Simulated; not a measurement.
# Timings for GeH2OF2: PBE and PBE0

GeH2OF2 has 6 atoms, and is taken here as neutral and with spin multiplicity 1. A geometry optimisation at the PBE0-D4/def2-SVP level (84 basis functions) took 27 s, on 2 threads of an AMD EPYC 7R43 (Zen 3). Every run below took under a minute.

Neighbour distances at the start: Ge–F 1.76 to 1.77 Å, O–H 0.97 to 0.98 Å. No bond of normal length joins GeF2 and H2O, which come within 2.09 Å. Geometry optimisation, computed with an electronic-structure code. Settings: def2-SVP (84 functions). PBE0-D4 took 27 s on 2 threads of an AMD EPYC 7R43 (Zen 3). Result: energy −2352.20172 hartree, dipole 1.91 D.

Neighbour distances at the start: Ge–F 1.78 to 1.80 Å, O–H 0.98 to 0.99 Å. No bond of normal length joins GeF2 and H2O, which come within 2.06 Å. Geometry optimisation, computed with an electronic-structure code. Settings: def2-SVP (84 functions). PBE-D4 took 8.8 s on 2 threads of an Arm Neoverse V1. Result: energy −2352.15670 hartree, dipole 1.47 D.

The PBE0-D4 run was launched with `dft run input.yaml --threads 2 --pin off --max-ram 3072MiB --backend cpu --events-out ev --progress --plain --runs-dir out`.

Each time is the wall time of a single run on a host shared with other jobs, which makes it rough. The times of the program are those of a development build of December 2026. Unless noted, its times include a search for a lower state from other starts. The results hold for the settings shown, and need not be converged.
